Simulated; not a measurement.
# How long does CCSD(T) take for CH4SbSe?

CH4SbSe (SMILES C[Se][SbH]) has 7 atoms, and is taken here as neutral and with spin multiplicity 2. A run at the CCSD(T)/def2-SVP level (92 basis functions) finished in 30 s, on 2 threads of an Arm Neoverse V1.

Neighbour distances: Sb–Se 2.55 Å, C–Se 1.95 Å, Sb–H 1.72 Å, C–H 1.10 Å. Single points, run with an electronic-structure code. Settings: unrestricted; core potential. Each one ran with 2 threads of an Arm Neoverse V1.

| Method | Basis | Energy (hartree) | Correlation energy (hartree) | Dipole (D) | Wall time | Notes |
| --- | --- | --- | --- | --- | --- | --- |
| PBE0 | def2-TZVPD (186 functions) | −2682.01222 | – | 1.23 | 11 s | also forces |
| MP2 | def2-TZVPP (185 functions) | −2680.11125 | −0.78084 | – | 9.3 s | 14 frozen orbitals |
| CCSD(T) | def2-SVP (92 functions) | −2679.50874 | −0.53182 | – | 30 s | 14 frozen orbitals |

No ratio to PBE0/def2-TZVPD is drawn for MP2/def2-TZVPP or CCSD(T)/def2-SVP, since the runs differ in settings.

Another geometry was used too. Neighbour distances: Sb–Se 2.57 Å, C–Se 1.96 Å, Sb–H 1.74 Å, C–H 1.09 Å. Single point, computed with an electronic-structure code. Settings: def2-SVP (92 functions); unrestricted; no search from other starts; core potential. r²SCAN-D4 took 3.3 s on 2 threads of an Arm Neoverse V1. Result: energy −2682.05506 hartree.

The CCSD(T)/def2-SVP run was launched with `dft run input.yaml --threads 2 --pin off --max-ram 4350MiB --events-out events.jsonl --progress --plain --runs-dir runs`.

Times are wall-clock times, each measured once on a shared host, where other jobs can slow it. The program was a development build of December 2026, and later builds may differ in speed. Unless noted, its times include a search for a lower state from other starts. The results hold for the settings shown, and need not be converged.
